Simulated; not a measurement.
# The cost of calculations on GaH2Cl3

GaH2Cl3 has 6 atoms, and is taken here as neutral and with spin multiplicity 1. A run at the CCSD(T)/def2-TZVPP level (202 basis functions) finished in 50 s, on 4 threads of an Arm Neoverse V2.

Neighbour distances: Ga–Cl 2.12 Å, H–H 0.75 Å. No bond of normal length joins GaCl3 and H2, which come within 2.58 Å. The geometry need not be a minimum. Single points, run with an electronic-structure code. Hardware for each run: 4 threads of an Arm Neoverse V2.

| Method | Basis | Energy (hartree) | Correlation energy (hartree) | HOMO–LUMO gap (eV) | Wall time | Notes |
| --- | --- | --- | --- | --- | --- | --- |
| BLYP-D4 | def2-TZVPP (202 functions) | −3306.90584 | – | – | 1.4 s |  |
| PBE-D4 | def2-TZVPP (202 functions) | −3305.98342 | – | – | 1.3 s |  |
| B97M-V | def2-TZVPP (202 functions) | −3306.11447 | – | – | 7.0 s |  |
| r²SCAN-D4 | def2-TZVPP (202 functions) | −3306.74280 | – | – | 3.0 s |  |
| HF | STO-3G (47 functions) | −3265.93914 | – | – | 0.15 s |  |
| B3LYP-D4 | def2-TZVPP (202 functions) | −3306.94586 | – | – | 1.9 s |  |
| PBE0-D4 | def2-TZVPP (202 functions) | −3306.13706 | – | 7.63 | 2.3 s |  |
| ωB97M-V | def2-TZVPP (202 functions) | −3306.66400 | – | – | 6.5 s |  |
| B2PLYP | def2-TZVPP (202 functions) | −3306.08579 | – | – | 3.1 s | 24 frozen orbitals |
| MP2 | def2-QZVPP (359 functions) | −3304.29514 | −1.11348 | – | 9.5 s | 24 frozen orbitals |
| RPA@PBE | def2-TZVPP (202 functions) | −3304.34199 | −1.30646 | – | 2.5 s | 24 frozen orbitals |
| CCSD(T) | def2-TZVPP (202 functions) | −3303.99117 | −0.88774 | – | 50 s | 24 frozen orbitals |

With matching settings and hardware, B2PLYP/def2-TZVPP took about 2.4 times as long as PBE-D4/def2-TZVPP, RPA@PBE/def2-TZVPP about 2.0 times and CCSD(T)/def2-TZVPP about 38 times. No ratio to PBE-D4/def2-TZVPP is drawn for MP2/def2-QZVPP, since the runs differ in settings.

The CCSD(T)/def2-TZVPP run was launched with `dft run in.yaml --threads 4 --pin off --events-out ev --progress --plain --max-ram 9574MiB`.

Times are wall-clock times, each measured once on a shared host, where other jobs can slow it. The times of the program are those of a development build of December 2026. Unless noted, its times include a search for a lower state from other starts. The results hold for the settings shown, and need not be converged.
